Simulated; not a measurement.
Timings for C2H8OSSi: LDA, CCSD(T) and more

C2H8OSSi (SMILES CC(O)[SiH2]S) has 13 atoms, and is taken here as neutral and with spin multiplicity 1. A run at the CCSD(T)/def2-TZVPP level (289 basis functions) finished in 3.9 min, on 4 threads of an Arm Neoverse V2. Every run below took under five minutes.

Neighbour distances include: Si–S 2.15 Å, Si–C 1.89 Å, C–O 1.42 Å, C–C 1.51 Å. Single points, computed with an electronic-structure code. Each run used 4 threads of an Arm Neoverse V2.

Method      Basis                       Energy (hartree)  Correlation energy (hartree)  HOMO–LUMO gap (eV)  Dipole (D)  Wall time  Notes
LDA         def2-TZVPP (289 functions)  −840.20401        –                             5.08                –           1.4 s
revPBE-D4   def2-TZVPP (289 functions)  −843.89175        –                             5.23                –           2.3 s
B97M-V      def2-TZVPP (289 functions)  −843.84735        –                             5.79                –           11 s
r²SCAN-D4   def2-TZVPP (289 functions)  −843.90569        –                             5.90                1.72        5.5 s      also forces
HSE06-D4    def2-TZVPP (289 functions)  −843.59003        –                             6.68                –           4.1 s
PBE0-D4     def2-TZVPP (289 functions)  −843.61324        –                             7.46                –           3.7 s
r²SCAN0-D4  def2-TZVPP (289 functions)  −843.88085        –                             7.92                –           6.5 s
B2PLYP      def2-TZVPP (289 functions)  −843.66743        –                             –                   –           7.0 s      13 frozen orbitals
MP2         def2-QZVPP (551 functions)  −842.81992        −0.96431                      –                   –           28 s       13 frozen orbitals
RPA@PBE     def2-TZVPP (289 functions)  −843.27521        −1.51002                      –                   –           6.5 s      13 frozen orbitals
CCSD(T)     def2-TZVPP (289 functions)  −842.82082        −0.99278                      –                   –           3.9 min    13 frozen orbitals

On like hardware and at like settings, B2PLYP/def2-TZVPP took about 4.8 times as long as LDA/def2-TZVPP, RPA@PBE/def2-TZVPP about 4.5 times and CCSD(T)/def2-TZVPP about 160 times. No ratio to LDA/def2-TZVPP is drawn for r²SCAN-D4/def2-TZVPP or MP2/def2-QZVPP, since the runs differ in settings.

The CCSD(T)/def2-TZVPP run was launched with:
    dft run in.yaml --threads 4 --pin off --events-out ev --progress --plain --max-ram 10444MiB

Times are wall-clock times, each measured once on a host shared with other jobs, which makes it rough. The program was a development build of December 2026, and later builds may differ in speed. Unless noted, its times include a search for a lower state from other starts. The results hold for the settings shown, and need not be converged.
